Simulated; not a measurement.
# CN: results and run times by method

The system is a crystal of composition CN. A relaxation of cell and atoms at the r²SCAN level (4 atoms, 12×12×4 k mesh) needed 20 s, on 1 thread of an Arm Neoverse V1. Every run below took under a minute.

Starting cell: 4 atoms, space group P6_3/mmc, edges of 2.423, 2.423 and 6.659 Å, angles of 90°, 90° and 120°, 8.46 Å³ per atom. Relaxation of cell and atoms, computed with an electronic-structure code. Settings: plane waves to 500 eV with PAW; a 12×12×4 k mesh; no spin polarisation. r²SCAN took 20 s on 1 thread of an Arm Neoverse V1. Result: relaxed volume 8.15 Å³/atom, no gap.

Starting cell: 4 atoms, space group P6_3/mmc, edges of 2.433, 2.433 and 8.082 Å, angles of 90°, 90° and 120°, 10.36 Å³ per atom. Relaxation of cell and atoms, computed with an electronic-structure code. Settings: plane waves to 420 eV with PAW; a 12×12×4 k mesh; no spin polarisation. PBE took 8.6 s on 1 thread of an Arm Neoverse V2. Result: relaxed volume 10.07 Å³/atom, no gap.

The r²SCAN run was launched with `dft run input.yaml --threads 1 --pin off --max-ram 2560MiB --backend cpu --events-out ev --progress --plain --runs-dir out`.

Each time is the wall time of a single run on a host shared with other jobs, which makes it rough. The times of the program are those of a development build of December 2026. Results belong to these settings; their convergence is not shown here.
